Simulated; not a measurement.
# How long does r²SCAN take for CsAu?

The system is a crystal of composition CsAu. A relaxation of cell and atoms at the r²SCAN+rVV10 level (8 atoms, 2×6×6 k mesh) took 2.7 min, on 2 threads of an AMD EPYC 7R13 (Zen 3). Every run below took under five minutes.

Starting cell: 8 atoms, space group Cmcm, edges of 12.313, 4.933 and 4.981 Å, angles of 90°, 37.81 Å³ per atom. Relaxation of cell and atoms, run with an electronic-structure code. Settings: plane waves to 500 eV with PAW; a 2×6×6 k mesh; no spin polarisation. r²SCAN+rVV10 took 2.7 min on 2 threads of an AMD EPYC 7R13 (Zen 3). Result: relaxed volume 38.19 Å³/atom, gap 0.30 eV.

Another cell: 4 atoms, space group Cmcm, edges of 6.941, 6.941 and 5.107 Å, angles of 90°, 90° and 136.8°, 42.10 Å³ per atom. Single point with analysis of states, computed with an electronic-structure code. Settings: plane waves to 420 eV with PAW; an 8×8×8 k mesh; no spin polarisation; started from an earlier run. PBE took 13 s on 1 thread of an AMD EPYC 9R45 (Zen 5). Result: gap 0.41 eV.

The r²SCAN+rVV10 run was launched with `dft run input.yaml --threads 2 --pin off --max-ram 20275MiB --backend cpu --events-out ev --progress --plain --runs-dir out`.

Times are wall-clock times, each measured once on a host shared with other jobs, which makes it rough. The program was a development build of December 2026, and later builds may differ in speed. Gaps are read on the k mesh, which can miss the band edges. The results hold for the settings shown, and need not be converged.
